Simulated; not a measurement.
# What r²SCAN and CCSD(T) cost for GeSiNH2F2

GeSiNH2F2 (SMILES F[SiH](F)[N]=[GeH]) has 7 atoms, and is taken here as neutral and with spin multiplicity 2. A run at the CCSD(T)/def2-SVP level (102 basis functions) took 32 s, on 2 threads of an Intel Xeon 6975P-C (Granite Rapids).

Neighbour distances include: Ge–N 1.73 Å, Si–F 1.61 Å, Si–N 1.70 Å, Ge–H 1.61 Å. Single points, computed with an electronic-structure code. Settings: unrestricted. Each one ran with 2 threads of an Intel Xeon 6975P-C (Granite Rapids).

| Method | Basis | Energy (hartree) | Correlation energy (hartree) | Dipole (D) | Wall time | Notes |
| --- | --- | --- | --- | --- | --- | --- |
| PBE0 | def2-TZVPD (232 functions) | −2621.72745 | – | 3.33 | 11 s | also forces |
| MP2 | def2-TZVPP (211 functions) | −2620.05363 | −1.01795 | – | 32 s | 17 frozen orbitals |
| CCSD(T) | def2-SVP (102 functions) | −2619.19155 | −0.86409 | – | 32 s | 17 frozen orbitals |

No ratio to PBE0/def2-TZVPD is drawn for MP2/def2-TZVPP or CCSD(T)/def2-SVP, since the runs differ in settings.

Another geometry was used too. Neighbour distances include: Ge–N 1.70 Å, Si–F 1.60 Å, Si–N 1.70 Å, Ge–H 1.65 Å. Single point, computed with an electronic-structure code. Settings: def2-SVP (102 functions); unrestricted; no search from other starts. r²SCAN-D4 took 2.2 s on 2 threads of an Intel Xeon 6975P-C (Granite Rapids). Result: energy −2621.52786 hartree.

The CCSD(T)/def2-SVP run was launched with `dft run input.yaml --threads 2 --pin off --max-ram 4350MiB --events-out events.jsonl --progress --plain --runs-dir runs`.

Each time is the wall time of a single run on a host shared with other jobs, which makes it rough. The times of the program are those of a development build of December 2026. Unless noted, its times include a search for a lower state from other starts. The results hold for the settings shown, and need not be converged.
